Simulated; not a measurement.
How long does B2PLYP take for BaH?

BaH (SMILES [BaH]) has 2 atoms, and is taken here as neutral and with spin multiplicity 2. A geometry optimisation at the B2PLYP/def2-TZVPP level (54 basis functions) needed 9.9 s, on 1 thread of an Intel Xeon 6975P-C (Granite Rapids). Every run below took under a minute.

Neighbour distances at the start: Ba–H 2.22 Å. Geometry optimisations, computed with an electronic-structure code. Settings: def2-TZVPP (54 functions); unrestricted; core potential. Each one ran with 1 thread of an Intel Xeon 6975P-C (Granite Rapids).

Method     Energy (hartree)  Dipole (D)  Wall time  Notes
PBE-D4     −26.04798         3.50        7.1 s
r²SCAN-D4  −26.03759         3.67        22 s
B3LYP-D4   −26.05240         3.77        4.7 s
B2PLYP     −25.93723         –           9.9 s      no frozen orbitals

No ratio to PBE-D4 is drawn for r²SCAN-D4, B3LYP-D4 or B2PLYP, because of possibly different numbers of steps.

The B2PLYP run was launched with:
    dft run input.yaml --threads 1 --pin off --max-ram 2560MiB --backend cpu --events-out ev --progress --plain --runs-dir out

Each time is the wall time of a single run on a shared host, where other jobs can slow it. The times of the program are those of a development build of December 2026. Unless noted, its times include a search for a lower state from other starts. The results hold for the settings shown, and need not be converged.
